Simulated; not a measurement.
# What PBE and HSE06 cost for PbBiO2I

The system is a crystal of composition PbBiO2I. A run at the HSE06 level (5 atoms, 6×6×6 k mesh) took 2.5 min, on one NVIDIA H100 GPU and 2 threads of an AMD EPYC 7R13 (Zen 3).

Cell: 5 atoms, space group I4mm, edges of 7.407 Å, angles of 148.5°, 148.5° and 45.1°, 22.08 Å³ per atom. Single points with forces, stress and bands on a path, computed with an electronic-structure code. Settings: no spin polarisation.

| Method | Basis | k mesh | Gap (eV) | Pressure (GPa) | Largest force (eV/Å) | Wall time | Hardware | Notes |
| --- | --- | --- | --- | --- | --- | --- | --- | --- |
| PBE | PAW, 420 eV | 10×10×10 | 1.80 | 3.4 | 0.421 | 19 s | 2 threads, AMD EPYC 7R13 (Zen 3) |  |
| r²SCAN | PAW, 500 eV | 10×10×10 | 2.17 | 1.2 | 0.007 | 34 s | 4 threads, Arm Neoverse V1 | also fields on a grid |
| HSE06 | PAW, 420 eV | 6×6×6 | 2.57 | 0.5 | 0.206 | 2.5 min | 1 × NVIDIA H100 + 2 threads, AMD EPYC 7R13 (Zen 3) | also fields on a grid |
| PBE0 | PAW, 420 eV | 6×6×6 | 3.23 | 0.4 | 0.213 | 2.6 min | 1 × NVIDIA H100 + 2 threads, AMD EPYC 7R13 (Zen 3) | also fields on a grid |

No ratio to PBE is drawn for r²SCAN, HSE06 or PBE0, since the runs differ in hardware and settings.

Starting cell: 5 atoms, space group I4mm, edges of 7.516 Å, angles of 148.6°, 148.6° and 45.1°, 23.04 Å³ per atom. Relaxations of cell and atoms, run with an electronic-structure code. Further output: fields on a grid. Settings: no spin polarisation.

| Method | Basis | k mesh | Relaxed volume (Å³/atom) | Gap (eV) | Wall time | Hardware |
| --- | --- | --- | --- | --- | --- | --- |
| PBEsol-D3(BJ) | PAW, 420 eV | 14×14×14 | 20.82 | 1.54 | 11 min | 2 threads, virtual AMD Turin (Zen 5) |
| r²SCAN | PAW, 500 eV | 10×10×10 | 22.68 | 2.21 | 1.9 min | 4 threads, Intel Xeon 6975P-C (Granite Rapids) |

No cost ratio is given, since the runs differ in hardware and settings.

The r²SCAN (relaxation) run was launched with `dft run input.yaml --threads 4 --pin off --max-ram 10240MiB --backend cpu --events-out ev --progress --plain --runs-dir out`.

Each time is the wall time of a single run on a host shared with other jobs, which makes it rough. Other jobs may have used the GPU too. The program was a development build of December 2026, and later builds may differ in speed. Gaps are read on the k mesh, which can miss the band edges. The results hold for the settings shown, and need not be converged.
